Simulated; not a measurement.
# What HF and r²SCAN cost for AlSi2HO

AlSi2HO has 5 atoms, and is taken here as neutral and with spin multiplicity 3, which need not be its ground state. A run at the r²SCAN-D4/def2-SVP level (73 basis functions) took 2.9 s, on 1 thread of an Intel Xeon 6975P-C (Granite Rapids).

Neighbour distances include: Si–Si 2.29 Å, Al–Si 2.56 to 2.87 Å, Si–O 1.64 Å, Al–O 1.73 Å. Single points, computed with an electronic-structure code. Settings: unrestricted. Each run used 1 thread of an Intel Xeon 6975P-C (Granite Rapids).

| Method | Basis | Energy (hartree) | Wall time | Notes |
| --- | --- | --- | --- | --- |
| r²SCAN-D4 | def2-SVP (73 functions) | −896.76375 | 2.9 s | no search from other starts |
| HF | STO-3G (33 functions) | −884.52010 | 0.50 s |  |

No ratio is drawn from the two times, since the runs differ in settings.

The r²SCAN-D4/def2-SVP run was launched with `dft run input.yaml --threads 1 --pin off --max-ram 2610MiB --events-out events.jsonl --progress --plain --runs-dir runs`.

Times are wall-clock times, each measured once on a shared host, where other jobs can slow it. The program was a development build of December 2026, and later builds may differ in speed. Unless noted, its times include a search for a lower state from other starts. Results belong to these settings; their convergence is not shown here.
